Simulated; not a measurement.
# NaLi6: results and run times by method

NaLi6 has 7 atoms, and is taken here as neutral and with spin multiplicity 2. A run at the PBE0/def2-TZVP level (116 basis functions) finished in 6.0 s, on 4 threads of an Arm Neoverse V1.

Neighbour distances: Na–Li 3.27 to 3.44 Å, Li–Li 2.55 to 3.17 Å. Single points, computed with an electronic-structure code. Settings: def2-TZVP (116 functions); unrestricted. Hardware for each run: 4 threads of an Arm Neoverse V1.

| Method | Energy (hartree) | Wall time | Notes |
| --- | --- | --- | --- |
| PBE | −207.15185 | 1.8 s | no search from other starts; started from an earlier run |
| r²SCAN | −207.33319 | 10 s | no search from other starts; started from an earlier run |
| PBE0 | −207.18848 | 6.0 s |  |

No ratio to PBE is drawn for r²SCAN or PBE0, because of different settings or a start from an earlier run.

The PBE0 run was launched with `dft run in.yaml --threads 4 --pin off --events-out ev --progress --plain --max-ram 3916MiB`.

Each time is the wall time of a single run on a shared host, where other jobs can slow it. The program was a development build of December 2026, and later builds may differ in speed. Unless noted, its times include a search for a lower state from other starts. The results hold for the settings shown, and need not be converged.
